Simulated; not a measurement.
# CH4FISi: results and run times by method

CH4FISi (SMILES FC([SiH3])I) has 8 atoms, and is taken here as neutral and with spin multiplicity 1. A run at the CCSD(T)/def2-TZVPP level (210 basis functions) finished in 65 s, on 4 threads of an Intel Xeon Platinum 8175M (Skylake). Every run below took under five minutes.

Neighbour distances include: C–I 2.16 Å, Si–C 1.90 Å, C–F 1.37 Å, Si–H 1.48 to 1.49 Å. Single points, computed with an electronic-structure code. Settings: core potential. Hardware for each run: 4 threads of an Intel Xeon Platinum 8175M (Skylake).

| Method | Basis | Energy (hartree) | Correlation energy (hartree) | HOMO–LUMO gap (eV) | Dipole (D) | Wall time | Notes |
| --- | --- | --- | --- | --- | --- | --- | --- |
| BLYP-D4 | def2-TZVPP (210 functions) | −727.53092 | – | 4.06 | – | 1.6 s |  |
| revPBE-D4 | def2-TZVPP (210 functions) | −727.55729 | – | 4.14 | – | 1.6 s |  |
| B97M-V | def2-TZVPP (210 functions) | −727.47620 | – | 4.63 | – | 6.0 s |  |
| r²SCAN-D4 | def2-TZVPP (210 functions) | −727.62861 | – | 4.57 | 1.54 | 3.1 s | also forces |
| HSE06-D4 | def2-TZVPP (210 functions) | −727.33980 | – | 5.39 | – | 2.5 s |  |
| PBE0-D4 | def2-TZVPP (210 functions) | −727.35474 | – | 6.16 | – | 2.3 s |  |
| r²SCANh-D4 | def2-TZVPP (210 functions) | −727.60908 | – | 5.32 | – | 3.3 s |  |
| PBE-QIDH | def2-TZVPP (210 functions) | −727.09298 | – | – | – | 4.5 s | 11 frozen orbitals |
| MP2 | def2-QZVPP (386 functions) | −726.55206 | −1.26085 | – | – | 14 s | 11 frozen orbitals |
| RPA@PBE | def2-TZVPP (210 functions) | −726.74652 | −1.52679 | – | – | 3.7 s | 11 frozen orbitals |
| CCSD(T) | def2-TZVPP (210 functions) | −726.35017 | −1.07548 | – | – | 65 s | 11 frozen orbitals |

On like hardware and at like settings, PBE-QIDH/def2-TZVPP took about 2.9 times as long as BLYP-D4/def2-TZVPP, RPA@PBE/def2-TZVPP about 2.4 times and CCSD(T)/def2-TZVPP about 42 times. No ratio to BLYP-D4/def2-TZVPP is drawn for r²SCAN-D4/def2-TZVPP or MP2/def2-QZVPP, since the runs differ in settings.

The CCSD(T)/def2-TZVPP run was launched with `dft run in.yaml --threads 4 --pin off --events-out ev --progress --plain --max-ram 10444MiB`.

Each time is the wall time of a single run on a host shared with other jobs, which makes it rough. The program was a development build of December 2026, and later builds may differ in speed. Unless noted, its times include a search for a lower state from other starts. The results hold for the settings shown, and need not be converged.
